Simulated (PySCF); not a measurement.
# C6H10O2 at 2 levels of theory: results, times and hardware

C6H10O2 (SMILES O=C1CCCOCC1) has 18 atoms, and is taken here as neutral and with spin multiplicity 1. An NMR calculation at the B3LYP/pcSseg-1 level (186 basis functions) took 28 s in PySCF, on 1 thread of an Intel Xeon Platinum 8488C (Sapphire Rapids). Every run below took under a minute.

Neighbour distances: C–O 1.21 to 1.41 Å, C–C 1.51 to 1.54 Å, C–H 1.09 to 1.10 Å. NMR calculations, computed with PySCF 2.14.0 (with in-house routines). Settings: pcSseg-1 (186 functions); density fitting; continuum solvent, water. Hardware for each run: 1 thread of an Intel Xeon Platinum 8488C (Sapphire Rapids).

| Method | Mean C shielding (ppm) | Mean H shielding (ppm) | HOMO–LUMO gap (eV) | Wall time |
| --- | --- | --- | --- | --- |
| B3LYP | 96.2 | 28.71 | 6.24 | 28 s |
| PBE0 | 102.8 | 28.59 | 6.75 | 30 s |

Times are wall-clock times, each measured once on a shared host, where other jobs can slow it. Results belong to these settings; their convergence is not shown here.
